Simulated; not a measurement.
# How long does r²SCAN take for YbCu?

The system is a crystal of composition YbCu. A run at the r²SCAN level (2 atoms, 10×10×10 k mesh) took 7.7 s, on 2 threads of an Arm Neoverse V1. Every run below took under ten seconds.

Cell: 2 atoms, space group Pm-3m, edges of 3.474 Å, angles of 90°, 20.96 Å³ per atom. Single points with forces, stress and populations, computed with an electronic-structure code. Settings: a 10×10×10 k mesh; no spin polarisation. Each run used 2 threads of an Arm Neoverse V1.
- LDA (plane waves to 420 eV with PAW): 2.8 s; no gap, pressure −6.7 GPa
- PBEsol (plane waves to 420 eV with PAW): 2.7 s; no gap, pressure −3.7 GPa
- r²SCAN (plane waves to 500 eV with PAW; also fields on a grid): 7.7 s; no gap, pressure −2.2 GPa

No ratio to LDA is drawn for r²SCAN, since the runs differ in settings.

The r²SCAN run was launched with `dft run input.yaml --threads 2 --pin off --max-ram 2662MiB --backend cpu --events-out ev --progress --plain --runs-dir out`.

Each time is the wall time of a single run on a shared host, where other jobs can slow it. The times of the program are those of a development build of December 2026. Results belong to these settings; their convergence is not shown here.
